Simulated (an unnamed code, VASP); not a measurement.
# How long does PBE0 take for InSi14C16?

The system is a supercell of composition InSi14C16 with a charge of −2 per cell. A run at the PBE0 level (31 atoms, 1×1×1 k mesh) took 6.0 min in VASP, with 1 MPI rank on an Intel Xeon.

Cell: 31 atoms, edges of 6.188, 6.188 and 10.129 Å, angles of 90°, 90° and 120°, 10.83 Å³ per atom. Single points with forces, stress and populations, run with VASP 6.6.1. Settings: plane waves to 520 eV with PAW (C, In_d, Si); a 1×1×1 k mesh; spin-polarised; total moment held. Each one ran with 1 MPI rank on an Intel Xeon.

| Method | Largest force (eV/Å) | Net moment (μB) | Wall time | Notes |
| --- | --- | --- | --- | --- |
| PBE | 0.025 | 1.00 | 1.9 min |  |
| PBE0 | 0.276 | 1.00 | 6.0 min | PRECFOCK = Fast |

No cost ratio is given, since the runs differ in settings. The time of PBE0 includes a first step with PBE, which took 2.4 min.

Cell: 31 atoms, edges of 6.188, 6.188 and 10.129 Å, angles of 90°, 90° and 120°, 10.83 Å³ per atom. Its atoms' positions may differ from those above. Single points with forces, run with the unnamed code. Settings: spin-polarised; total moment held. Each one ran with 8 threads of an AMD EPYC 9R45 (Zen 5).

| Method | Basis | k mesh | Gap (eV) | Largest force (eV/Å) | Net moment (μB) |
| --- | --- | --- | --- | --- | --- |
| PBE | PAW (an earlier set), 420 eV | 2×2×2 shifted | 0.72 | 0.549 | 1.00 |
| r²SCAN | PAW (an earlier set), 500 eV | 1×1×1 shifted | 1.33 | 0.388 | 1.00 |

Each step of the PBE0 run was launched with `mpirun -np 1 vasp_gam > vasp.out`.

Each time is the wall time of a single run on a host shared with other jobs, which makes it rough. The unnamed code was a development build of December 2026. Gaps lie between the cell's highest filled and lowest empty level on the k mesh. The 1×1×1 mesh is coarse, and a denser one would cost more. The results hold for the settings shown, and need not be converged.
